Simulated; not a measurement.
What PBE and r²SCAN cost for Ta2Sn3

The system is a crystal of composition Ta2Sn3. A run at the r²SCAN level (5 atoms, 8×8×6 k mesh) finished in 4.4 min, on 1 thread of an Intel Xeon at 2.7 GHz.

Cell: 5 atoms, space group C2/m, edges of 4.933, 4.933 and 5.738 Å, angles of 91.6°, 91.6° and 58.3°, 23.74 Å³ per atom. Single points with forces, stress, bands on a path, DOS, Bader charges, populations and fields on a grid, computed with an electronic-structure code. Settings: an 8×8×6 k mesh; no spin polarisation. Hardware for each run: 1 thread of an Intel Xeon at 2.7 GHz.

Method  Basis        Gap (eV)  Pressure (GPa)  Largest force (eV/Å)  Wall time
PBE     PAW, 420 eV  none      0.0             0.006                 2.7 min
r²SCAN  PAW, 500 eV  none      −2.1            0.176                 4.4 min

No cost ratio is given, since the runs differ in settings.

The r²SCAN run was launched with:
    dft run input.yaml --threads 1 --pin off --max-ram 2560MiB --backend cpu --events-out ev --progress --plain --runs-dir out

Times are wall-clock times, each measured once on a host shared with other jobs, which makes it rough. The program was a development build of December 2026, and later builds may differ in speed. Results belong to these settings; their convergence is not shown here.
